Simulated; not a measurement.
# CH6AsGaO: results and run times by method

CH6AsGaO has 10 atoms, and is taken here as neutral and with spin multiplicity 1. A run at the r²SCAN-D4/def2-SVP level (122 basis functions) needed 3.6 s, on 2 threads of an Intel Xeon at 2.5 GHz (Skylake/Cascade Lake). Every run below took under ten seconds.

Neighbour distances include: As–O 1.86 Å, Ga–O 2.34 Å, C–O 1.41 Å, As–H 1.50 to 1.53 Å. No bond of normal length joins CH5AsGaO and H, which come within 2.08 Å. Single points, computed with an electronic-structure code. Each run used 2 threads of an Intel Xeon at 2.5 GHz (Skylake/Cascade Lake).

| Method | Basis | Energy (hartree) | Wall time | Notes |
| --- | --- | --- | --- | --- |
| r²SCAN-D4 | def2-SVP (122 functions) | −4276.91364 | 3.6 s | no search from other starts |
| HF | STO-3G (52 functions) | −4224.74556 | 4.5 s |  |

No ratio is drawn from the two times, since the runs differ in settings.

The r²SCAN-D4/def2-SVP run was launched with `dft run input.yaml --threads 2 --pin off --max-ram 4350MiB --events-out events.jsonl --progress --plain --runs-dir runs`.

Times are wall-clock times, each measured once on a host shared with other jobs, which makes it rough. The times of the program are those of a development build of December 2026. Unless noted, its times include a search for a lower state from other starts. The results hold for the settings shown, and need not be converged.
